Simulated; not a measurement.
# Timings for NbNH2OCl2: LDA, CCSD(T) and more

NbNH2OCl2 (SMILES [NH2][Nb](=[O])([Cl])[Cl]) has 7 atoms, and is taken here as neutral and with spin multiplicity 1. A run at the CCSD(T)/def2-TZVPP level (230 basis functions) finished in 1.7 min, on 4 threads of an Intel Xeon Platinum 8581C (Emerald Rapids).

Neighbour distances: Nb–Cl 2.30 Å, Nb–O 1.68 Å, Nb–N 1.94 Å, N–H 1.01 Å. Single points, run with an electronic-structure code. Settings: core potential. Each one ran with 4 threads of an Intel Xeon Platinum 8581C (Emerald Rapids).

| Method | Basis | Energy (hartree) | Correlation energy (hartree) | HOMO–LUMO gap (eV) | Dipole (D) | Wall time | Notes |
| --- | --- | --- | --- | --- | --- | --- | --- |
| LDA | def2-TZVPP (230 functions) | −1104.85469 | – | 4.20 | – | 1.0 s |  |
| revPBE-D4 | def2-TZVPP (230 functions) | −1108.77462 | – | 4.25 | – | 1.4 s |  |
| B97M-V | def2-TZVPP (230 functions) | −1108.64915 | – | 4.74 | – | 4.7 s |  |
| r²SCAN-D4 | def2-TZVPP (230 functions) | −1108.82366 | – | 4.65 | 3.50 | 3.0 s | also forces |
| CAM-B3LYP-D4 | def2-TZVPP (230 functions) | −1108.84287 | – | 8.80 | – | 2.6 s |  |
| HSE06-D4 | def2-TZVPP (230 functions) | −1108.42873 | – | 5.59 | – | 2.6 s |  |
| PBE0-D4 | def2-TZVPP (230 functions) | −1108.45094 | – | 6.37 | – | 2.2 s |  |
| PBE-QIDH | def2-TZVPP (230 functions) | −1108.20481 | – | – | – | 4.7 s | 12 frozen orbitals |
| MP2 | def2-QZVPP (395 functions) | −1107.62921 | −1.43368 | – | – | 11 s | 12 frozen orbitals |
| RPA@PBE | def2-TZVPP (230 functions) | −1108.03842 | −1.96207 | – | – | 3.6 s | 12 frozen orbitals |
| CCSD(T) | def2-TZVPP (230 functions) | −1107.53426 | −1.37498 | – | – | 1.7 min | 12 frozen orbitals |

At the same numerical settings on the same kind of machine, PBE-QIDH/def2-TZVPP took about 4.7 times as long as LDA/def2-TZVPP, RPA@PBE/def2-TZVPP about 3.6 times and CCSD(T)/def2-TZVPP about 100 times. No ratio to LDA/def2-TZVPP is drawn for r²SCAN-D4/def2-TZVPP or MP2/def2-QZVPP, since the runs differ in settings.

The CCSD(T)/def2-TZVPP run was launched with `dft run in.yaml --threads 4 --pin off --events-out ev --progress --plain --max-ram 10444MiB`.

Each time is the wall time of a single run on a host shared with other jobs, which makes it rough. The times of the program are those of a development build of December 2026. Unless noted, its times include a search for a lower state from other starts. Results belong to these settings; their convergence is not shown here.
